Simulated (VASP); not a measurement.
# Timings for Be12Se8S4: PBEsol, HSE06 and more

The system is an interface cell of composition Be12Se8S4. A run at the HSE06 level (24 atoms, 4×3×1 k mesh) finished in 14 min in VASP, on one NVIDIA H100 GPU and 4 MPI ranks on an AMD EPYC 7R13 (Zen 3).

Cell: 24 atoms, edges of 3.421, 4.838 and 21.864 Å, angles of 90°. Single points with forces and stress, run with VASP 6.6.1. Settings: no spin polarisation.
- PBEsol (plane waves to 520 eV with PAW (Be, S, Se); 6×4×1 mesh): 5.1 min with 1 MPI rank on an AMD EPYC (Zen 5); gap 1.54 eV, largest force 0.017 eV/Å
- r²SCAN (plane waves to 580 eV with PAW (Be, S, Se); 4×3×1 mesh): 12 min with 1 MPI rank on an AMD EPYC (Zen 5); gap 2.11 eV, largest force 0.050 eV/Å
- HSE06 (plane waves to 520 eV with PAW (Be, S, Se); 4×3×1 mesh; PRECFOCK = Fast): 14 min on one NVIDIA H100 GPU and 4 MPI ranks on an AMD EPYC 7R13 (Zen 3); gap 2.51 eV, largest force 0.057 eV/Å

No ratio to PBEsol is drawn for r²SCAN or HSE06, since the runs differ in hardware or settings. The times of r²SCAN and HSE06 include a first step with PBE, which took 2.7 min and 41 s. A busy host probably lengthened the run of HSE06.

Each step of the HSE06 run was launched with `mpirun -np 4 vasp_std > vasp.out`.

Each time is the wall time of a single run on a host shared with other jobs, which makes it rough. Other jobs may have used the GPU too. Gaps lie between the cell's highest filled and lowest empty level on the k mesh. Results belong to these settings; their convergence is not shown here.
